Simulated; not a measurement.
# Si3NH9 at 12 levels of theory: results, times and hardware

Si3NH9 (SMILES N[SiH]([SiH3])[SiH3]) has 13 atoms, and is taken here as neutral and with spin multiplicity 1. A run at the CCSD(T)/def2-TZVPP level (283 basis functions) needed 39 s, on 4 threads of an AMD EPYC 9R45 (Zen 5). Every run below took under a minute.

Neighbour distances: Si–Si 2.34 Å, Si–N 1.73 Å, Si–H 1.49 to 1.50 Å, N–H 1.01 Å. Single points, computed with an electronic-structure code. Each run used 4 threads of an AMD EPYC 9R45 (Zen 5).

| Method | Basis | Energy (hartree) | Correlation energy (hartree) | HOMO–LUMO gap (eV) | Dipole (D) | Wall time | Notes |
| --- | --- | --- | --- | --- | --- | --- | --- |
| LDA | def2-TZVPP (283 functions) | −924.69988 | – | 4.63 | – | 0.60 s |  |
| revPBE-D4 | def2-TZVPP (283 functions) | −928.53691 | – | 4.74 | – | 0.85 s |  |
| B97M-V | def2-TZVPP (283 functions) | −928.47933 | – | 5.16 | – | 3.0 s |  |
| r²SCAN-D4 | def2-TZVPP (283 functions) | −928.59603 | – | 5.24 | 1.57 | 1.6 s | also forces |
| HSE06-D4 | def2-TZVPP (283 functions) | −928.25717 | – | 6.08 | – | 1.4 s |  |
| PBE0-D4 | def2-TZVPP (283 functions) | −928.28149 | – | 6.85 | – | 1.4 s |  |
| r²SCAN0-D4 | def2-TZVPP (283 functions) | −928.58003 | – | 7.20 | – | 1.9 s |  |
| PBE-QIDH | def2-TZVPP (283 functions) | −928.00851 | – | – | – | 2.2 s | 16 frozen orbitals |
| MP2 | def2-QZVPP (537 functions) | −927.23288 | −0.64242 | – | – | 8.5 s | 16 frozen orbitals |
| RPA@PBE | def2-TZVPP (283 functions) | −927.62039 | −1.12169 | – | – | 1.9 s | 16 frozen orbitals |
| CCSD(T) | def2-TZVPP (283 functions) | −927.25406 | −0.69352 | – | – | 39 s | 16 frozen orbitals |

At the same numerical settings on the same kind of machine, PBE-QIDH/def2-TZVPP took about 0.72 times as long as B97M-V/def2-TZVPP, RPA@PBE/def2-TZVPP about 0.64 times and CCSD(T)/def2-TZVPP about 13 times. A ratio under one can come from fewer iterations or a quieter host. No ratio to B97M-V/def2-TZVPP is drawn for MP2/def2-QZVPP, since the runs differ in settings.

Neighbour distances: Si–Si 2.34 Å, Si–N 1.73 Å, Si–H 1.49 to 1.50 Å, N–H 1.01 Å. The geometry need not be a minimum. Single points, computed with an electronic-structure code.

| Method | Basis | Energy (hartree) | Correlation energy (hartree) | Wall time | Hardware | Notes |
| --- | --- | --- | --- | --- | --- | --- |
| PBE-D4 | def2-TZVPP (283 functions) | −928.18457 | – | 5.5 s | 2 threads, AMD EPYC 7R13 (Zen 3) |  |
| MP2 | def2-QZVPP (537 functions) | −927.23289 | −0.64242 | 11 s | 1 × NVIDIA H100 + 2 threads, AMD EPYC 7R13 (Zen 3) | 16 frozen orbitals |
| CCSD(T) | def2-TZVPP (283 functions) | −927.25406 | −0.69352 | 6.5 s | 1 × NVIDIA H100 + 2 threads, AMD EPYC 7R13 (Zen 3) | 16 frozen orbitals |

No ratio to PBE-D4/def2-TZVPP is drawn for MP2/def2-QZVPP or CCSD(T)/def2-TZVPP, since the runs differ in hardware or settings. A busy host probably lengthened the runs of MP2/def2-QZVPP and CCSD(T)/def2-TZVPP.

The CCSD(T)/def2-TZVPP (CPU) run was launched with `dft run in.yaml --threads 4 --pin off --events-out ev --progress --plain --max-ram 10444MiB`.

Times are wall-clock times, each measured once on a host shared with other jobs, which makes it rough. Other jobs may have used the GPU too. The times of the program are those of a development build of December 2026. Unless noted, its times include a search for a lower state from other starts. Results belong to these settings; their convergence is not shown here.
